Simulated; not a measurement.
# C2H6O3Si at 8 levels of theory: results, times and hardware

C2H6O3Si (SMILES O=CO[SiH2]CO) has 12 atoms, and is taken here as neutral and with spin multiplicity 1. A run at the CCSD(T)/def2-TZVPP level (281 basis functions) finished in 5.6 min, on 4 threads of an Arm Neoverse V2.

Neighbour distances include: Si–O 1.70 Å, Si–C 1.88 Å, C–O 1.20 to 1.42 Å, Si–H 1.48 Å. Single points, computed with an electronic-structure code. Each one ran with 4 threads of an Arm Neoverse V2.

| Method | Basis | Energy (hartree) | Correlation energy (hartree) | HOMO–LUMO gap (eV) | Dipole (D) | Wall time | Notes |
| --- | --- | --- | --- | --- | --- | --- | --- |
| PBE-D4 | def2-TZVPP (281 functions) | −594.68069 | – | 5.03 | 1.30 | 2.8 s | also forces |
| r²SCAN-D4 | def2-TZVPP (281 functions) | −594.98197 | – | 5.66 | 1.32 | 5.0 s | also forces |
| PBE0-D4 | def2-TZVPP (281 functions) | −594.71175 | – | 7.87 | – | 3.2 s |  |
| ωB97M-V | def2-TZVPP (281 functions) | −595.04218 | – | 12.41 | 1.32 | 13 s | also forces |
| ωB97X-V | def2-TZVPP (281 functions) | −595.01946 | – | 12.76 | – | 8.5 s |  |
| B2PLYP | def2-TZVPP (281 functions) | −594.82972 | – | – | – | 7.5 s | 10 frozen orbitals |
| MP2 | def2-QZVPP (535 functions) | −594.19648 | −1.23756 | – | – | 27 s | 10 frozen orbitals |
| CCSD(T) | def2-TZVPP (281 functions) | −594.16370 | −1.22818 | – | – | 5.6 min | 10 frozen orbitals |

On like hardware and at like settings, r²SCAN-D4/def2-TZVPP took about 1.8 times as long as PBE-D4/def2-TZVPP, and ωB97M-V/def2-TZVPP about 4.5 times. No ratio to PBE-D4/def2-TZVPP is drawn for the other higher levels, since the runs differ in settings.

The CCSD(T)/def2-TZVPP run was launched with `dft run in.yaml --threads 4 --pin off --events-out ev --progress --plain --max-ram 10444MiB`.

Times are wall-clock times, each measured once on a shared host, where other jobs can slow it. The times of the program are those of a development build of December 2026. Unless noted, its times include a search for a lower state from other starts. The results hold for the settings shown, and need not be converged.
